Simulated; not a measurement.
AlSi3H9O3Cl2 at 12 levels of theory: results, times and hardware

AlSi3H9O3Cl2 has 18 atoms, and is taken here as neutral and with spin multiplicity 1. A run at the CCSD(T)/def2-TZVPP level (471 basis functions) needed 28 s, on one NVIDIA H100 GPU and 4 threads of an AMD EPYC 7R13 (Zen 3).

Neighbour distances include: Si–Cl 2.24 to 2.58 Å, Al–Cl 2.35 Å, Al–Si 2.86 Å, Si–O 1.62 to 1.66 Å. The geometry comes from a search for a transition state. Single points, computed with an electronic-structure code.

Method     Basis                       Energy (hartree)  Correlation energy (hartree)  HOMO–LUMO gap (eV)  Wall time  Hardware                                            Notes
BLYP-D4    def2-TZVPP (471 functions)  −2262.89728       –                             –                   3.3 s      1 × NVIDIA H100 + 4 threads, AMD EPYC 7R13 (Zen 3)
PBE-D4     def2-TZVPP (471 functions)  −2261.71332       –                             –                   6.5 s      1 × NVIDIA H100 + 4 threads, AMD EPYC 7R13 (Zen 3)
B97M-V     def2-TZVPP (471 functions)  −2262.33347       –                             –                   4.2 s      1 × NVIDIA H100 + 4 threads, AMD EPYC 7R13 (Zen 3)
r²SCAN-D4  def2-TZVPP (471 functions)  −2262.65736       –                             –                   4.5 s      1 × NVIDIA H100 + 4 threads, AMD EPYC 7R13 (Zen 3)
HF         STO-3G (78 functions)       −2232.02246       –                             –                   0.60 s     4 threads, AMD EPYC 7R13 (Zen 3)
B3LYP-D4   def2-TZVPP (471 functions)  −2263.07447       –                             –                   7.0 s      1 × NVIDIA H100 + 4 threads, AMD EPYC 7R13 (Zen 3)
PBE0-D4    def2-TZVPP (471 functions)  −2261.90339       –                             8.20                4.0 s      1 × NVIDIA H100 + 4 threads, AMD EPYC 7R13 (Zen 3)
ωB97M-V    def2-TZVPP (471 functions)  −2262.72604       –                             –                   6.0 s      1 × NVIDIA H100 + 4 threads, AMD EPYC 7R13 (Zen 3)
B2PLYP     def2-TZVPP (471 functions)  −2262.04340       –                             –                   6.5 s      1 × NVIDIA H100 + 4 threads, AMD EPYC 7R13 (Zen 3)  33 frozen orbitals
MP2        def2-QZVPP (861 functions)  −2259.85207       −1.69052                      –                   8.5 s      1 × NVIDIA H100 + 4 threads, AMD EPYC 7R13 (Zen 3)  33 frozen orbitals
RPA@PBE    def2-TZVPP (471 functions)  −2260.53823       −2.58164                      –                   7.0 s      1 × NVIDIA H100 + 4 threads, AMD EPYC 7R13 (Zen 3)  33 frozen orbitals
CCSD(T)    def2-TZVPP (471 functions)  −2259.79283       −1.70453                      –                   28 s       1 × NVIDIA H100 + 4 threads, AMD EPYC 7R13 (Zen 3)  33 frozen orbitals

No ratio to PBE-D4/def2-TZVPP is drawn for the higher levels, because of different settings or a GPU on a shared host.

The CCSD(T)/def2-TZVPP run was launched with:
    dft run in.yaml --threads 4 --pin off --events-out ev --progress --plain --max-ram 66560MiB --backend cuda --devices 0, --max-vram 37GiB

Each time is the wall time of a single run on a shared host, where other jobs can slow it. Other jobs may have used the GPU too. The program was a development build of December 2026, and later builds may differ in speed. Unless noted, its times include a search for a lower state from other starts. Results belong to these settings; their convergence is not shown here.
